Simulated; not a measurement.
# C2H6BSi: results and run times by method

C2H6BSi has 10 atoms, and is taken here with a charge of +1 and with spin multiplicity 1. A run at the CCSD(T)/def2-TZVPP level (219 basis functions) finished in 65 s, on 2 threads of an Arm Neoverse V1. Every run below took under five minutes.

Neighbour distances include: Si–C 1.85 to 2.01 Å, B–Si 2.42 Å, C–C 1.50 Å, B–C 1.42 Å. Single points, run with an electronic-structure code. Settings: def2-TZVPP (219 functions). Each run used 2 threads of an Arm Neoverse V1.

| Method | Energy (hartree) | Correlation energy (hartree) | HOMO–LUMO gap (eV) | Wall time | Notes |
| --- | --- | --- | --- | --- | --- |
| PBE-D4 | −393.56558 | – | – | 2.5 s |  |
| r²SCAN-D4 | −393.77221 | – | – | 5.5 s |  |
| B3LYP-D4 | −393.90373 | – | – | 3.4 s |  |
| PBE0-D4 | −393.61242 | – | 5.80 | 3.5 s |  |
| ωB97M-V | −393.78570 | – | – | 11 s |  |
| CCSD(T) | −393.16696 | −0.59458 | – | 65 s | 8 frozen orbitals |

At the same numerical settings on the same kind of machine, r²SCAN-D4 took about 2.2 times as long as PBE-D4, ωB97M-V about 4.1 times and CCSD(T) about 25 times.

The CCSD(T) run was launched with `dft run in.yaml --threads 2 --pin off --events-out ev --progress --plain --max-ram 4352MiB`.

Each time is the wall time of a single run on a shared host, where other jobs can slow it. The program was a development build of December 2026, and later builds may differ in speed. Unless noted, its times include a search for a lower state from other starts. The results hold for the settings shown, and need not be converged.
